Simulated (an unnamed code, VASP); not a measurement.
# The cost of calculations on In7Al5Sb12

The system is an interface cell of composition In7Al5Sb12. A run at the HSE06 level (24 atoms, 4×4×1 k mesh) needed 4.8 min in the unnamed code, on one NVIDIA H100 GPU and 4 threads of an AMD EPYC 7R13 (Zen 3).

Cell: 24 atoms, edges of 4.354, 4.354 and 39.468 Å, angles of 90°. Single points with forces, populations and analysis of states, computed with the unnamed code. Settings: a 4×4×1 k mesh; no spin polarisation. Hardware for each run: one NVIDIA H100 GPU and 4 threads of an AMD EPYC 7R13 (Zen 3).
- r²SCAN (plane waves to 500 eV with PAW): 19 s; gap 0.64 eV, largest force 0.079 eV/Å
- HSE06 (plane waves to 420 eV with PAW): 4.8 min; gap 0.90 eV, largest force 0.053 eV/Å

No ratio is drawn from the two times, since the runs differ in settings. A busy host probably lengthened the runs of r²SCAN and HSE06.

The cell is the same as above. Single point with forces and stress, computed with VASP 6.6.1. Settings: plane waves to 400 eV with PAW (Al, In_d, Sb); a 6×6×1 k mesh; no spin polarisation; PBEsol. Result: gap 0.17 eV, largest force 0.026 eV/Å.

The HSE06 run was launched with `dft run in.yaml --threads 4 --pin off --max-ram 42750MiB --runs-dir r --events-out ev --progress --plain --backend cuda --devices 0, --max-vram 37GiB`.

Times are wall-clock times, each measured once on a shared host, where other jobs can slow it. Other jobs may have used the GPU too. The times of the unnamed code are those of a development build of December 2026. Gaps lie between the cell's highest filled and lowest empty level on the k mesh. Results belong to these settings; their convergence is not shown here.
